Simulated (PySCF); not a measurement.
# The cost of calculations on C3H12OSi3

C3H12OSi3 (SMILES C[SiH]([SiH3])[SiH](C)C=O) has 19 atoms, and is taken here as neutral and with spin multiplicity 1. An NMR calculation at the PBE0/pcSseg-1 level (200 basis functions) finished in 27 s in PySCF, on 1 thread of an Arm Neoverse V2. Every run below took under a minute.

Neighbour distances include: Si–Si 2.33 to 2.34 Å, Si–C 1.90 to 1.92 Å, C–O 1.21 Å, Si–H 1.47 to 1.48 Å. NMR calculations, computed with PySCF 2.14.0 (with in-house routines). Settings: pcSseg-1 (200 functions); density fitting. Each run used 1 thread of an Arm Neoverse V2.

| Method | Mean C shielding (ppm) | Mean H shielding (ppm) | HOMO–LUMO gap (eV) | Wall time | Notes |
| --- | --- | --- | --- | --- | --- |
| LC-ωPBE | 108.5 | 29.10 | 10.21 | 36 s | continuum solvent, dichloromethane |
| PBE0 | 109.3 | 28.94 | 5.14 | 27 s |  |

No cost ratio is given, since the runs differ in settings.

Times are wall-clock times, each measured once on a host shared with other jobs, which makes it rough. Results belong to these settings; their convergence is not shown here.
